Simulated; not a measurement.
# CH5AlFSi at 2 levels of theory: results, times and hardware

CH5AlFSi has 9 atoms, and is taken here with a charge of +1 and with spin multiplicity 1. A run at the r²SCAN-D4/def2-SVP level (89 basis functions) finished in 1.3 s, on 1 thread of an Intel Xeon 6975P-C (Granite Rapids). Every run below took under ten seconds.

Neighbour distances include: Si–F 2.04 Å, Al–F 1.77 Å, Al–C 1.96 Å, Si–H 1.48 Å. Single points, computed with an electronic-structure code. Each one ran with 1 thread of an Intel Xeon 6975P-C (Granite Rapids).

| Method | Basis | Energy (hartree) | HOMO–LUMO gap (eV) | Wall time | Notes |
| --- | --- | --- | --- | --- | --- |
| r²SCAN-D4 | def2-SVP (89 functions) | −672.20979 | 2.57 | 1.3 s | no search from other starts |
| HF | STO-3G (33 functions) | −662.84300 | – | 0.14 s |  |

No ratio is drawn from the two times, since the runs differ in settings.

The r²SCAN-D4/def2-SVP run was launched with `dft run input.yaml --threads 1 --pin off --max-ram 2610MiB --events-out events.jsonl --progress --plain --runs-dir runs`.

Times are wall-clock times, each measured once on a shared host, where other jobs can slow it. The times of the program are those of a development build of December 2026. Unless noted, its times include a search for a lower state from other starts. The results hold for the settings shown, and need not be converged.
